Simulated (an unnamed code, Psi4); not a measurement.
# CBrCl3: results and run times by method

CBrCl3 (SMILES ClC(Cl)(Cl)Br) has 5 atoms, and is taken here as neutral and with spin multiplicity 3, which need not be its ground state.

Neighbour distances: C–Br 1.94 Å, C–Cl 1.76 Å. Single points, computed with Psi4 1.11. Settings: def2-SVP (100 functions); unrestricted.

| Method | Energy (hartree) | Correlation energy (hartree) | Dipole (D) | Wall time | Hardware | Notes |
| --- | --- | --- | --- | --- | --- | --- |
| BLYP | −3991.87820 | – | 1.93 | 7.0 min | 1 thread, Intel Xeon Platinum 8259CL (Cascade Lake) | also forces |
| r²SCAN | −3991.76918 | – | 0.48 | 1.7 min | 1 thread, Intel Xeon Platinum 8259CL (Cascade Lake) | also forces |
| HF | −3987.77281 | – | 1.80 | 13 s | 1 thread, AMD EPYC 7R43 (Zen 3) | also forces |
| B3LYP | −3991.93506 | – | 0.60 | 63 s | 1 thread, Intel Xeon Platinum 8259CL (Cascade Lake) |  |
| HSE06 | −3991.12243 | – | 0.84 | 2.5 min | 1 thread, Intel Xeon Platinum 8259CL (Cascade Lake) | also forces |
| PBE0 | −3991.08259 | – | 0.90 | 58 s | 1 thread, Intel Xeon Platinum 8259CL (Cascade Lake) |  |
| B2PLYP | −3990.98285 | – | – | 1.8 min | 1 thread, AMD EPYC 7R43 (Zen 3) | 25 frozen orbitals; density fitting for correlation |
| MP2 | −3988.52616 | −0.75335 | – | 14 s | 1 thread, AMD EPYC 7R43 (Zen 3) | 25 frozen orbitals |
| MP3 | −3988.55430 | −0.78149 | – | 15 s | 1 thread, Intel Xeon Platinum 8488C (Sapphire Rapids) | 25 frozen orbitals |
| CCSD | −3988.56374 | −0.79093 | – | 2.5 min | 1 thread, AMD EPYC 7R43 (Zen 3) | 25 frozen orbitals |

With matching settings and hardware, CCSD took about 11 times as long as MP2. No ratio to MP2 is drawn for MP3, since the runs differ in hardware. MP2 gives 95 % of the correlation energy of CCSD.

The geometry is the same as above. Single points, computed with the unnamed code. Settings: def2-SVP (100 functions); unrestricted. Each one ran with 1 thread of an Arm Neoverse V2.

| Method | Energy (hartree) | Correlation energy (hartree) | Notes |
| --- | --- | --- | --- |
| PBE | −3990.89440 | – |  |
| HF | −3987.77281 | – |  |
| B3LYP | −3991.93506 | – |  |
| MP2 | −3988.52616 | −0.75335 | 25 frozen orbitals |
| RPA@PBE0 | −3988.80037 | −1.06874 | 25 frozen orbitals |
| CCSD(T) | −3988.58555 | −0.81274 | 25 frozen orbitals |

No ratio to PBE is drawn for the higher levels, because of different settings or searches for a lower state. MP2 gives 93 % of the correlation energy of CCSD(T).

The CCSD(T) run was launched with `dft run input.yaml --threads 1 --pin off --max-ram 3480MiB --events-out events.jsonl --progress --plain --runs-dir runs`.

Each time is the wall time of a single run on a shared host, where other jobs can slow it. The results hold for the settings shown, and need not be converged.
